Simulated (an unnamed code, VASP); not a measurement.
# The cost of calculations on LuF3

The system is a crystal of composition LuF3. A relaxation of cell and atoms at the r²SCAN+rVV10 level (8 atoms, 6×6×6 k mesh) took 3.1 min in the unnamed code, on 4 threads of an Arm Neoverse V1.

Starting cell: 8 atoms, space group R-3, edges of 6.154 Å, angles of 58.1°, 19.70 Å³ per atom. Relaxation of cell and atoms, computed with the unnamed code. Settings: plane waves to 500 eV with PAW; a 6×6×6 k mesh; no spin polarisation. r²SCAN+rVV10 took 3.1 min on 4 threads of an Arm Neoverse V1. Result: relaxed volume 16.48 Å³/atom, gap 6.61 eV.

The cell is the same as at the start above. Single point with forces and stress, computed with VASP 6.6.1. Settings: plane waves to 600 eV with PAW (F, Lu); a 6×6×6 k mesh; no spin polarisation; PBEsol with 1 MPI rank on an Intel Xeon. Result: gap 6.20 eV, pressure 0.7 GPa, largest force 0.100 eV/Å.

The r²SCAN+rVV10 run was launched with `dft run input.yaml --threads 4 --pin off --max-ram 4608MiB --backend cpu --events-out ev --progress --plain --runs-dir out`.

Times are wall-clock times, each measured once on a host shared with other jobs, which makes it rough. The unnamed code was a development build of December 2026, and later builds may differ in speed. Gaps are read on the k mesh, which can miss the band edges. Results belong to these settings; their convergence is not shown here.
